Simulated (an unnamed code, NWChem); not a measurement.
# C2H9FSi: results and run times by method

C2H9FSi has 13 atoms, and is taken here as neutral and with spin multiplicity 1. A run at the MP2/def2-SVP level (105 basis functions) finished in 25 s in NWChem, on 1 thread of an AMD EPYC 7R43 (Zen 3).

Neighbour distances at the start: Si–F 1.65 Å, C–C 1.52 Å, Si–H 1.48 to 1.49 Å, C–H 1.08 to 1.10 Å. No bond of normal length joins SiH3F and C2H6, which come within 2.18 Å. Geometry optimisation, run with the unnamed code. Settings: 6-31G* (82 functions), PBE0. Result: energy −470.65555 hartree, dipole 1.24 D.

Another geometry was used too. Neighbour distances: Si–F 1.60 Å, C–C 1.52 Å, Si–H 1.48 Å, C–H 1.09 Å. No bond of normal length joins C2H6 and SiH3F, which come within 2.25 Å. Single point, run with NWChem 7.3.0. Settings: def2-SVP (105 functions). MP2 (8 frozen orbitals) took 25 s on 1 thread of an AMD EPYC 7R43 (Zen 3). Result: energy −469.75894 hartree, correlation energy −0.59737 hartree.

The MP2/def2-SVP run was launched with `nwchem m1.nw > m1.out`.

Each time is the wall time of a single run on a host shared with other jobs, which makes it rough. The results hold for the settings shown, and need not be converged.
